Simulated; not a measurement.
# The cost of calculations on Ba13

Ba13 has 13 atoms, and is taken here with a charge of −1 and with spin multiplicity 2. A run at the RPA@PBE/def2-TZVP level (520 basis functions) needed 70 s, on one NVIDIA H100 GPU and 2 threads of an AMD EPYC 7R13 (Zen 3), building on an earlier run.

Neighbour distances: Ba–Ba 4.22 to 4.61 Å. Single points, computed with an electronic-structure code. Settings: unrestricted; no search from other starts; core potential. Each run used one NVIDIA H100 GPU and 2 threads of an AMD EPYC 7R13 (Zen 3).
- PBE (def2-TZVP, 520 functions; density fitting; started from an earlier run; also forces): 41 s; energy −331.65823 hartree
- r²SCAN (def2-TZVP, 520 functions; density fitting; started from an earlier run): 4.1 min; energy −331.47253 hartree
- B3LYP (def2-TZVPP, 520 functions; density fitting): 47 s; energy −331.39364 hartree
- PBE0 (def2-TZVP, 520 functions; density fitting; started from an earlier run): 48 s; energy −331.33027 hartree
- MP2 (def2-TZVP, 520 functions; no frozen orbitals; started from an earlier run): 25 s; energy −328.57801 hartree, correlation energy −2.13238 hartree
- RPA@PBE (def2-TZVP, 520 functions; no frozen orbitals; started from an earlier run): 70 s; energy −330.13539 hartree, correlation energy −4.06083 hartree

No ratio to PBE/def2-TZVP is drawn for the higher levels, since the runs differ in settings. ⟨S²⟩ of the unrestricted determinant reaches 11.67, against 0.75 for a pure spin state.

The RPA@PBE/def2-TZVP run was launched with `dft run in.yaml --threads 2 --pin off --events-out ev --progress --plain --max-ram 32768MiB --backend cuda --devices 0, --max-vram 18GiB`.

Times are wall-clock times, each measured once on a shared host, where other jobs can slow it. Other jobs may have used the GPU too. The program was a development build of December 2026, and later builds may differ in speed. The results hold for the settings shown, and need not be converged.
